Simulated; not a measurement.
# How long does HSE06 take for GeSi?

The system is a crystal of composition GeSi. A run at the HSE06 level (8 atoms, 6×6×6 k mesh) needed 4.0 min, on 4 threads of an Intel Xeon 6975P-C (Granite Rapids).

Starting cell: 8 atoms, space group C2, edges of 4.945, 4.945 and 5.017 Å, angles of 104.7°, 104.7° and 119°, 11.61 Å³ per atom. Relaxations of cell and atoms, computed with an electronic-structure code. Settings: a 6×6×6 k mesh; no spin polarisation. Hardware for each run: 4 threads of an Intel Xeon at 2.5 GHz (Skylake/Cascade Lake).
- PBEsol (plane waves to 420 eV with PAW): 3.8 min; relaxed volume 16.80 Å³/atom, no gap
- r²SCAN (plane waves to 500 eV with PAW): 15 min; relaxed volume 16.75 Å³/atom, no gap

No cost ratio is given, since the runs differ in settings.

Another cell: 8 atoms, space group Imm2, edges of 5.631, 5.049 and 5.993 Å, angles of 114.9°, 118° and 90°, 16.52 Å³ per atom. Single point with forces, stress and bands on a path, computed with an electronic-structure code. Settings: plane waves to 420 eV with PAW; a 6×6×6 k mesh; no spin polarisation. HSE06 took 4.0 min on 4 threads of an Intel Xeon 6975P-C (Granite Rapids). Result: no gap, pressure 1.3 GPa, largest force 0.076 eV/Å.

The HSE06 run was launched with `dft run input.yaml --threads 4 --pin off --max-ram 10240MiB --backend cpu --events-out ev --progress --plain --runs-dir out`.

Times are wall-clock times, each measured once on a host shared with other jobs, which makes it rough. The times of the program are those of a development build of December 2026. The results hold for the settings shown, and need not be converged.
